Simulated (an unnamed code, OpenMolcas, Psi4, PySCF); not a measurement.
CH2Br2 at 18 levels of theory: results, times and hardware

CH2Br2 (SMILES BrCBr) has 5 atoms, and is taken here as neutral and with spin multiplicity 1. A run at the CCSD(T)/def2-TZVPP level (155 basis functions) took 11 s in the unnamed code, on 4 threads of an Arm Neoverse V1.

Neighbour distances: C–Br 1.92 Å, C–H 1.08 Å. Single points, run with the unnamed code. Hardware for each run: 4 threads of an Arm Neoverse V1.

Method     Basis                       Energy (hartree)  Correlation energy (hartree)  HOMO–LUMO gap (eV)  Dipole (D)  Wall time  Notes
LDA        def2-TZVPP (155 functions)  −5180.14230       –                             4.93                –           0.65 s
revPBE-D4  def2-TZVPP (155 functions)  −5187.19032       –                             5.00                –           1.0 s
B97M-V     def2-TZVPP (155 functions)  −5186.70374       –                             5.63                –           5.5 s
r²SCAN-D4  def2-TZVPP (155 functions)  −5187.57597       –                             5.46                1.53        2.8 s      also forces
HSE06-D4   def2-TZVPP (155 functions)  −5186.99693       –                             6.44                –           1.9 s
PBE0-D4    def2-TZVPP (155 functions)  −5186.99050       –                             7.22                –           1.6 s
ωB97X-V    def2-TZVPP (155 functions)  −5187.14731       –                             11.79               –           4.1 s
B2PLYP     def2-TZVPP (155 functions)  −5186.82696       –                             –                   –           2.7 s      19 frozen orbitals
MP2        def2-QZVPP (295 functions)  −5185.34662       −1.37503                      –                   –           8.5 s      19 frozen orbitals
RPA@PBE    def2-TZVPP (155 functions)  −5184.93623       −1.10597                      –                   –           2.2 s      19 frozen orbitals
CCSD(T)    def2-TZVPP (155 functions)  −5184.64409       −0.77324                      –                   –           11 s       19 frozen orbitals

At the same numerical settings on the same kind of machine, B2PLYP/def2-TZVPP took about 2.7 times as long as revPBE-D4/def2-TZVPP, RPA@PBE/def2-TZVPP about 2.2 times and CCSD(T)/def2-TZVPP about 11 times. No ratio to revPBE-D4/def2-TZVPP is drawn for r²SCAN-D4/def2-TZVPP or MP2/def2-QZVPP, since the runs differ in settings.

Neighbour distances: C–Br 1.92 Å, C–H 1.08 Å. Single points, computed with Psi4 1.11. Settings: def2-SVPD (118 functions).

Method  Energy (hartree)  Correlation energy (hartree)  HOMO–LUMO gap (eV)  Dipole (D)  Hardware                                        Notes
PBE     −5186.14332       –                             4.88                1.38        1 thread, Intel Xeon 6975P-C (Granite Rapids)
r²SCAN  −5186.92651       –                             5.40                1.47        1 thread, Intel Xeon Platinum 8375C (Ice Lake)  also forces
HF      −5183.20000       –                             12.85               1.65        1 thread, Intel Xeon 6975P-C (Granite Rapids)   also forces
PBE0    −5186.32516       –                             7.07                1.45        1 thread, Intel Xeon Platinum 8375C (Ice Lake)  also forces
B2PLYP  −5186.12963       –                             –                   –           1 thread, Intel Xeon 6975P-C (Granite Rapids)   19 frozen orbitals; density fitting for correlation
MP2     −5183.82756       −0.62756                      –                   –           1 thread, Intel Xeon 6975P-C (Granite Rapids)   19 frozen orbitals
MP3     −5183.83414       −0.63413                      –                   –           1 thread, Intel Xeon 6975P-C (Granite Rapids)   19 frozen orbitals
CCSD    −5183.84145       −0.64144                      –                   –           1 thread, Intel Xeon 6975P-C (Granite Rapids)   19 frozen orbitals

MP2 gives 98 % of the correlation energy of CCSD.

The geometry is the same as just above. Single points, run with PySCF 2.14.0. Settings: def2-SVPD (118 functions).

Method   Energy (hartree)  Correlation energy (hartree)  HOMO–LUMO gap (eV)  Dipole (D)  Hardware                   Notes
PBE      −5186.14332       –                             4.88                1.38        1 thread, Arm Neoverse V1
r²SCAN   −5186.92656       –                             5.40                1.47        1 thread, Arm Neoverse V1
B3LYP    −5187.02354       –                             6.55                1.43        1 thread, Arm Neoverse V1
B2PLYP   −5186.12962       –                             –                   –           1 thread, Arm Neoverse V2  19 frozen orbitals
CCSD(T)  −5183.85992       −0.65991                      –                   –           1 thread, Arm Neoverse V1  19 frozen orbitals

The geometry is the same as just above. Single points, run with OpenMolcas 26.06. Settings: def2-SVPD (118 functions). Hardware for each run: 1 thread of an Arm Neoverse V2.

Method   Energy (hartree)  Correlation energy (hartree)  HOMO–LUMO gap (eV)  Dipole (D)  Notes
PBE      −5186.14332       –                             4.88                1.38        also forces
r²SCAN   −5186.92663       –                             5.40                1.47        also forces
HF       −5183.20000       –                             12.85               1.65        also forces
B3LYP    −5187.02354       –                             6.55                1.43        also forces
B2PLYP   −5186.12962       –                             –                   –           19 frozen orbitals
MP2      −5183.82756       −0.62756                      –                   –           19 frozen orbitals
CCSD(T)  −5183.85992       −0.65991                      –                   –           19 frozen orbitals; Cholesky decomposition

The CCSD(T)/def2-TZVPP run was launched with:
    dft run in.yaml --threads 4 --pin off --events-out ev --progress --plain --max-ram 10444MiB

Times are wall-clock times, each measured once on a shared host, where other jobs can slow it. The times of the unnamed code are those of a development build of December 2026. Unless noted, its times include a search for a lower state from other starts. The results hold for the settings shown, and need not be converged.
